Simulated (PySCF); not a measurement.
Timings for C2H3ClGe: PBE, PBE0 and more

C2H3ClGe (SMILES C#[C][GeH2][Cl]) has 7 atoms, and is taken here as neutral and with spin multiplicity 1. A run at the PBE0/def2-SVP level (93 basis functions) needed 29 s in PySCF, on 1 thread of an Intel Xeon at 2.7 GHz.

Neighbour distances include: Ge–Cl 2.15 Å, Ge–C 1.89 Å, C–C 1.20 Å, Ge–H 1.53 Å. Single points, run with PySCF 2.14.0. Hardware for each run: 1 thread of an Intel Xeon at 2.7 GHz.

Method   Basis                    Energy (hartree)  Correlation energy (hartree)  HOMO–LUMO gap (eV)  Dipole (D)  Wall time  Notes
PBE      cc-pVTZ (179 functions)  −2614.66173       –                             5.51                1.90        2.7 min    also forces
HF       def2-SVP (93 functions)  −2611.86193       –                             14.20               2.25        12 s       also forces
B3LYP    6-31G* (90 functions)    −2614.94530       –                             7.11                2.28        41 s       Cartesian functions; also forces
PBE0     def2-SVP (93 functions)  −2614.20997       –                             7.77                1.98        29 s       also forces
CCSD(T)  STO-3G (40 functions)    −2583.09819       −0.21749                      –                   –           2.0 s      16 frozen orbitals

With matching settings and hardware, PBE0/def2-SVP took about 2.4 times as long as HF/def2-SVP. No ratio to HF/def2-SVP is drawn for B3LYP/6-31G* or CCSD(T)/STO-3G, since the runs differ in settings.

The PBE0/def2-SVP run was launched with:
    OMP_NUM_THREADS=1 python run.py

Each time is the wall time of a single run on a host shared with other jobs, which makes it rough. The results hold for the settings shown, and need not be converged.
